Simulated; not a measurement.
# How long does B2PLYP take for TiN2H5OF?

TiN2H5OF (SMILES [NH2][Ti]([NH2])([OH])[F]) has 10 atoms, and is taken here as neutral and with spin multiplicity 3, which need not be its ground state. A run at the B2PLYP/ANO-RCC-VTZP level (249 basis functions) finished in 4.1 min, on 4 threads of an Intel Xeon Platinum 8488C (Sapphire Rapids). Every run below took under five minutes.

Neighbour distances include: Ti–F 1.78 Å, Ti–O 1.80 Å, Ti–N 1.87 to 1.88 Å, O–H 0.96 Å. Single point with forces, run with an electronic-structure code. Settings: ANO-RCC-VTZP (249 functions); unrestricted. B2PLYP (9 frozen orbitals) took 4.1 min on 4 threads of an Intel Xeon Platinum 8488C (Sapphire Rapids). Result: energy −1141.47194 hartree.

Another geometry was used too. Neighbour distances include: Ti–F 1.88 Å, Ti–O 1.83 Å, Ti–N 1.72 to 1.94 Å, Ti–H 2.39 Å. The geometry need not be a minimum. Single point with forces, run with an electronic-structure code. Settings: def2-TZVP (199 functions); unrestricted. SVWN5 took 15 s on 4 threads of an Intel Xeon Platinum 8488C (Sapphire Rapids). Result: energy −1133.05993 hartree, dipole 4.92 D.

The B2PLYP/ANO-RCC-VTZP run was launched with `dft run in.yaml --threads 4 --pin off --events-out ev --progress --plain --max-ram 10444MiB`.

Each time is the wall time of a single run on a shared host, where other jobs can slow it. The times of the program are those of a development build of December 2026. Unless noted, its times include a search for a lower state from other starts. Results belong to these settings; their convergence is not shown here.
